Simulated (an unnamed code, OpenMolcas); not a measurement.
Timings for C2H5Si: CCSD(T) and more

C2H5Si (SMILES [CH]=C[SiH3]) has 8 atoms, and is taken here as neutral and with spin multiplicity 2. A run at the CCSD(T)/def2-QZVPP level (334 basis functions) needed 22 s in the unnamed code, on one NVIDIA H100 GPU and 2 threads of an AMD EPYC 7R13 (Zen 3).

Neighbour distances: Si–C 1.87 Å, C–C 1.30 Å, Si–H 1.48 to 1.49 Å, C–H 1.08 to 1.10 Å. Single points, computed with the unnamed code. Settings: unrestricted.

Method      Basis                       Energy (hartree)  Correlation energy (hartree)  Dipole (D)  Wall time  Hardware                                            Notes
BLYP-D4     def2-TZVPP (174 functions)  −368.60622        –                             –           2.1 s      2 threads, AMD EPYC 7R13 (Zen 3)
revPBE-D4   def2-TZVPP (174 functions)  −368.57011        –                             –           2.3 s      2 threads, AMD EPYC 7R13 (Zen 3)
B97M-V      def2-TZVPP (174 functions)  −368.56384        –                             –           8.0 s      2 threads, AMD EPYC 7R13 (Zen 3)
r²SCAN-D4   def2-TZVPP (174 functions)  −368.56275        –                             0.98        4.4 s      2 threads, AMD EPYC 7R13 (Zen 3)                    also forces
HSE06-D4    def2-TZVPP (174 functions)  −368.40405        –                             –           3.1 s      2 threads, AMD EPYC 7R13 (Zen 3)
PBE0-D4     def2-TZVPP (174 functions)  −368.41607        –                             –           3.3 s      2 threads, AMD EPYC 7R13 (Zen 3)
r²SCANh-D4  def2-TZVPP (174 functions)  −368.55798        –                             –           5.5 s      2 threads, AMD EPYC 7R13 (Zen 3)
B2PLYP      def2-TZVPP (174 functions)  −368.43964        –                             –           4.2 s      2 threads, AMD EPYC 7R13 (Zen 3)                    7 frozen orbitals
RPA@PBE     def2-TZVPP (174 functions)  −368.25953        −0.76795                      –           3.2 s      2 threads, AMD EPYC 7R13 (Zen 3)                    7 frozen orbitals
CCSD(T)     def2-TZVPP (174 functions)  −368.01064        −0.47747                      –           2.8 s      1 × NVIDIA H100 + 2 threads, AMD EPYC 7R13 (Zen 3)  7 frozen orbitals
CCSD(T)     def2-QZVPP (334 functions)  −368.04781        −0.50215                      –           22 s       1 × NVIDIA H100 + 2 threads, AMD EPYC 7R13 (Zen 3)  7 frozen orbitals

No ratio to BLYP-D4/def2-TZVPP is drawn for the higher levels, because of different hardware or settings or searches for a lower state. ⟨S²⟩ of the unrestricted determinant reaches 0.92, against 0.75 for a pure spin state.

Another geometry was used too. Neighbour distances: Si–C 1.93 Å, C–C 1.28 Å, Si–H 1.46 Å, C–H 1.05 to 1.09 Å. Single points, computed with OpenMolcas 26.06. Each run used 1 thread of an Arm Neoverse V2.

Method   Basis                       Energy (hartree)  Dipole (D)  Notes
PBE      STO-3G (24 functions)       −363.99240        0.16        unrestricted; also forces
HF       def2-SVP (71 functions)     −367.32718        0.52        unrestricted; also forces
PBE0     def2-SVP (71 functions)     −368.21269        0.47        unrestricted; also forces
CCSD(T)  ANO-XS-VDZP (71 functions)  −368.48130        –           7 frozen orbitals; restricted open-shell; DKH8

⟨S²⟩ of the unrestricted determinant reaches 0.91, against 0.75 for a pure spin state.

The CCSD(T)/def2-QZVPP run was launched with:
    dft run in.yaml --threads 2 --pin off --events-out ev --progress --plain --max-ram 22528MiB --backend cuda --devices 0, --max-vram 18GiB

Each time is the wall time of a single run on a host shared with other jobs, which makes it rough. Other jobs may have used the GPU too. The unnamed code was a development build of December 2026, and later builds may differ in speed. Unless noted, its times include a search for a lower state from other starts. The results hold for the settings shown, and need not be converged.
